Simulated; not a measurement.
# The cost of calculations on Si2HF2

Si2HF2 (SMILES F[Si-]=[SiH]F) has 5 atoms, and is taken here with a charge of −1 and with spin multiplicity 1. A run at the CCSD(T)/def2-TZVPPD level (193 basis functions) needed 48 s, on 2 threads of an Arm Neoverse V2. Every run below took under a minute.

Neighbour distances: Si–Si 2.21 Å, Si–F 1.65 to 1.67 Å, Si–H 1.50 Å. Single points, run with an electronic-structure code. Settings: def2-TZVPPD (193 functions). Hardware for each run: 2 threads of an Arm Neoverse V2.
- PBE-D4: 1.8 s; energy −779.01211 hartree
- r²SCAN-D4: 3.7 s; energy −779.35137 hartree
- B3LYP-D4: 2.9 s; energy −779.53575 hartree
- PBE0-D4: 2.3 s; energy −779.05361 hartree, HOMO–LUMO gap 3.47 eV
- ωB97M-V: 8.5 s; energy −779.39848 hartree
- CCSD(T) (12 frozen orbitals): 48 s; energy −778.29727 hartree, correlation energy −0.79488 hartree

At the same numerical settings on the same kind of machine, r²SCAN-D4 took about 2.1 times as long as PBE-D4, ωB97M-V about 4.9 times and CCSD(T) about 27 times.

The CCSD(T) run was launched with `dft run in.yaml --threads 2 --pin off --events-out ev --progress --plain --max-ram 4352MiB`.

Times are wall-clock times, each measured once on a host shared with other jobs, which makes it rough. The times of the program are those of a development build of December 2026. Unless noted, its times include a search for a lower state from other starts. Results belong to these settings; their convergence is not shown here.
